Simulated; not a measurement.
# The cost of calculations on C3H6FN

C3H6FN has 11 atoms, and is taken here with a charge of +1 and with spin multiplicity 2. A run at the PBE-QIDH/6-31++G** level (126 basis functions) took 3.2 s, on 4 threads of an Intel Xeon 6975P-C (Granite Rapids). Every run below took under ten seconds.

Neighbour distances: C–F 1.40 Å, C–N 1.26 to 1.42 Å, C–C 1.51 Å, C–H 1.09 to 1.10 Å. Single points, computed with an electronic-structure code. Settings: unrestricted. Hardware for each run: 4 threads of an Intel Xeon 6975P-C (Granite Rapids).
- BLYP (aug-cc-pVDZ, 169 functions; also forces): 4.3 s; energy −272.07973 hartree
- PBE-QIDH (6-31++G**, 126 functions; 5 frozen orbitals): 3.2 s; energy −271.72986 hartree

No ratio is drawn from the two times, since the runs differ in settings.

The PBE-QIDH/6-31++G** run was launched with `dft run in.yaml --threads 4 --pin off --events-out ev --progress --plain --max-ram 10444MiB`.

Each time is the wall time of a single run on a host shared with other jobs, which makes it rough. The times of the program are those of a development build of December 2026. Unless noted, its times include a search for a lower state from other starts. The results hold for the settings shown, and need not be converged.
